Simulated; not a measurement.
# The cost of calculations on RbNpO3

The system is a periodic cell of composition RbNpO3. A run at the B3LYP level (5 atoms, 4×4×4 k mesh) took 29 s, on 8 threads of an Arm Neoverse V1, building on an earlier run. Every run below took under a minute.

Cell: 5 atoms, edges of 4.353 Å, angles of 89.5°, 16.49 Å³ per atom. Single points with forces, stress, populations and fields on a grid, computed with an electronic-structure code. Settings: plane waves to 420 eV with PAW; a 4×4×4 k mesh; spin-polarised. Hardware for each run: 8 threads of an Arm Neoverse V1.
- PBE: 1.8 s; no gap, pressure −2.0 GPa, net moment 2.00 μB
- B3LYP (started from an earlier run; also DOS): 29 s; gap 1.77 eV, pressure −1.2 GPa, net moment 2.00 μB

No cost ratio is given, since the runs differ in settings.

The B3LYP run was launched with `dft run input.yaml --threads 8 --pin off --max-ram 12288MiB --backend cpu --events-out ev --progress --plain --runs-dir out`.

Times are wall-clock times, each measured once on a host shared with other jobs, which makes it rough. The program was a development build of December 2026, and later builds may differ in speed. With spin, its times can include a search for a lower state. Gaps are read on the k mesh, which can miss the band edges. Some runs may not have reached the lowest state. The results hold for the settings shown, and need not be converged.
